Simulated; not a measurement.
# What HF and r²SCAN cost for C2H2AlN

C2H2AlN (SMILES C#[C][Al+][NH-]) has 6 atoms, and is taken here as neutral and with spin multiplicity 1. A run at the r²SCAN-D4/def2-SVP level (70 basis functions) needed 1.0 s, on 2 threads of an Arm Neoverse V1.

Neighbour distances include: Al–N 1.70 Å, Al–C 1.96 Å, C–C 1.21 Å, N–H 1.02 Å. Single points, computed with an electronic-structure code. Each run used 2 threads of an Arm Neoverse V1.

| Method | Basis | Energy (hartree) | Wall time | Notes |
| --- | --- | --- | --- | --- |
| r²SCAN-D4 | def2-SVP (70 functions) | −374.19636 | 1.0 s | no search from other starts |
| HF | STO-3G (26 functions) | −368.53826 | 0.08 s |  |

No cost ratio is given, since the runs differ in settings.

The r²SCAN-D4/def2-SVP run was launched with `dft run input.yaml --threads 2 --pin off --max-ram 4350MiB --events-out events.jsonl --progress --plain --runs-dir runs`.

Each time is the wall time of a single run on a host shared with other jobs, which makes it rough. The times of the program are those of a development build of December 2026. Unless noted, its times include a search for a lower state from other starts. Results belong to these settings; their convergence is not shown here.
